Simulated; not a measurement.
# What B97 and r²SCAN0 cost for C3H7NSi

C3H7NSi has 12 atoms, and is taken here with a charge of +1 and with spin multiplicity 2. A run at the r²SCAN0-D3(BJ)-ATM/aug-cc-pVTZ level (395 basis functions) took 10 s, on 4 threads of an AMD EPYC 9R45 (Zen 5). Every run below took under a minute.

Neighbour distances include: Si–C 1.67 Å, C–N 1.49 Å, C–C 1.25 to 1.41 Å, Si–H 1.44 to 1.57 Å. The geometry need not be a minimum. Single point, computed with an electronic-structure code. Settings: def2-mTZVP (119 functions); unrestricted. B97 took 1.8 s on 4 threads of an AMD EPYC 9R45 (Zen 5). Result: energy −462.26840 hartree.

Another geometry was used too. Neighbour distances include: Si–C 1.97 Å, C–N 1.47 Å, C–C 1.37 Å, Si–H 1.55 to 1.57 Å. The geometry need not be a minimum. Single point with forces, computed with an electronic-structure code. Settings: aug-cc-pVTZ (395 functions); unrestricted; density fitting. r²SCAN0-D3(BJ)-ATM took 10 s on 4 threads of an AMD EPYC 9R45 (Zen 5). Result: energy −462.29605 hartree.

The r²SCAN0-D3(BJ)-ATM/aug-cc-pVTZ run was launched with `dft run in.yaml --threads 4 --pin off --events-out ev --progress --plain --max-ram 10444MiB`.

Times are wall-clock times, each measured once on a host shared with other jobs, which makes it rough. The times of the program are those of a development build of December 2026. Unless noted, its times include a search for a lower state from other starts. The results hold for the settings shown, and need not be converged.
